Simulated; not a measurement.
C4H5ClSSi: results and run times by method

C4H5ClSSi (SMILES [SiH3]c1sccc1Cl) has 12 atoms, and is taken here as neutral and with spin multiplicity 3, which need not be its ground state. A run at the PBE0/def2-SVPD level (198 basis functions) finished in 23 s, on 2 threads of an Intel Xeon Platinum 8259CL (Cascade Lake). Every run below took under a minute.

Neighbour distances include: C–Cl 1.74 Å, C–S 1.73 to 1.74 Å, Si–C 1.87 Å, C–C 1.37 to 1.43 Å. Single point, run with an electronic-structure code. Settings: def2-SVPD (198 functions); unrestricted. PBE0 took 23 s on 2 threads of an Intel Xeon Platinum 8259CL (Cascade Lake). Result: energy −1302.12642 hartree.

Another geometry was used too. Neighbour distances include: C–Cl 1.72 Å, C–S 1.72 to 1.73 Å, Si–C 1.88 Å, C–C 1.36 to 1.41 Å. Single point, computed with an electronic-structure code. Settings: def2-SVP (135 functions); unrestricted; no search from other starts. r²SCAN-D4 took 6.0 s on 2 threads of an Intel Xeon Platinum 8259CL (Cascade Lake). Result: energy −1302.52999 hartree.

The PBE0/def2-SVPD run was launched with:
    dft run input.yaml --threads 2 --pin off --max-ram 5220MiB --events-out events.jsonl --progress --plain --runs-dir runs

Times are wall-clock times, each measured once on a shared host, where other jobs can slow it. The program was a development build of December 2026, and later builds may differ in speed. Unless noted, its times include a search for a lower state from other starts. Results belong to these settings; their convergence is not shown here.
